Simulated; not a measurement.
# Timings for C5H9BO4: LDA, CCSD(T) and more

C5H9BO4 (SMILES CC1=CC(C)=[O+][B-](O)(O)O1) has 19 atoms, and is taken here as neutral and with spin multiplicity 1. A run at the CCSD(T)/def2-TZVPP level (436 basis functions) took 55 s, on one NVIDIA H100 GPU and 5 threads of an AMD EPYC 7R13 (Zen 3). Every run below took under a minute.

Neighbour distances include: C–O 1.28 Å, B–O 1.40 to 1.55 Å, C–C 1.39 to 1.49 Å, O–H 0.96 Å. Single points, computed with an electronic-structure code. Hardware for each run: one NVIDIA H100 GPU and 5 threads of an AMD EPYC 7R13 (Zen 3).

| Method | Basis | Energy (hartree) | Correlation energy (hartree) | HOMO–LUMO gap (eV) | Dipole (D) | Wall time | Notes |
| --- | --- | --- | --- | --- | --- | --- | --- |
| LDA | def2-TZVPP (436 functions) | −517.86930 | – | 3.50 | – | 12 s |  |
| BLYP-D4 | def2-TZVPP (436 functions) | −521.96187 | – | 3.54 | – | 12 s |  |
| B97M-V | def2-TZVPP (436 functions) | −522.01317 | – | 4.06 | – | 13 s |  |
| r²SCAN-D4 | def2-TZVPP (436 functions) | −521.81066 | – | 3.95 | 4.56 | 13 s | also forces |
| CAM-B3LYP-D4 | def2-TZVPP (436 functions) | −521.87665 | – | 7.97 | – | 12 s |  |
| HSE06-D4 | def2-TZVPP (436 functions) | −521.47580 | – | 4.81 | – | 11 s |  |
| PBE0-D4 | def2-TZVPP (436 functions) | −521.50293 | – | 5.59 | – | 11 s |  |
| PBE-QIDH | def2-TZVPP (436 functions) | −521.41469 | – | – | – | 9.5 s | 10 frozen orbitals |
| MP2 | def2-QZVPP (840 functions) | −521.10966 | −1.98554 | – | – | 15 s | 10 frozen orbitals |
| RPA@PBE | def2-TZVPP (436 functions) | −521.88957 | −2.90446 | – | – | 14 s | 10 frozen orbitals |
| CCSD(T) | def2-TZVPP (436 functions) | −521.07136 | −1.97043 | – | – | 55 s | 10 frozen orbitals |

No ratio to LDA/def2-TZVPP is drawn for the higher levels, because of different settings or a GPU on a shared host. A busy host probably lengthened several of these runs.

The CCSD(T)/def2-TZVPP run was launched with `dft run in.yaml --threads 5 --pin off --events-out ev --progress --plain --max-ram 66560MiB --backend cuda --devices 0, --max-vram 37GiB`.

Each time is the wall time of a single run on a shared host, where other jobs can slow it. Other jobs may have used the GPU too. The times of the program are those of a development build of December 2026. Unless noted, its times include a search for a lower state from other starts. The results hold for the settings shown, and need not be converged.
